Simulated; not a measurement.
# How long does r²SCAN take for Hf8Sn3Si?

The system is a crystal of composition Hf8Sn3Si. A relaxation of cell and atoms at the r²SCAN level (12 atoms, 8×6×6 k mesh) needed 25 min, on 2 threads of a virtual AMD Turin (Zen 5).

Starting cell: 12 atoms, space group P422, edges of 5.485, 6.803 and 6.803 Å, angles of 90°, 21.15 Å³ per atom. Relaxation of cell and atoms, computed with an electronic-structure code. Settings: plane waves to 500 eV with PAW; an 8×6×6 k mesh; no spin polarisation. r²SCAN took 25 min on 2 threads of a virtual AMD Turin (Zen 5). Result: relaxed volume 21.26 Å³/atom, no gap.

Starting cell: 12 atoms, space group P422, edges of 5.455, 6.746 and 6.746 Å, angles of 90°, 20.69 Å³ per atom. Relaxation of cell and atoms, computed with an electronic-structure code. Settings: plane waves to 420 eV with PAW; an 8×6×6 k mesh; no spin polarisation. PBEsol took 7.1 min on 2 threads of an Intel Xeon 6975P-C (Granite Rapids). Result: relaxed volume 20.80 Å³/atom, no gap.

The r²SCAN run was launched with `dft run input.yaml --threads 2 --pin off --max-ram 5120MiB --backend cpu --events-out ev --progress --plain --runs-dir out`.

Times are wall-clock times, each measured once on a shared host, where other jobs can slow it. The program was a development build of December 2026, and later builds may differ in speed. Results belong to these settings; their convergence is not shown here.
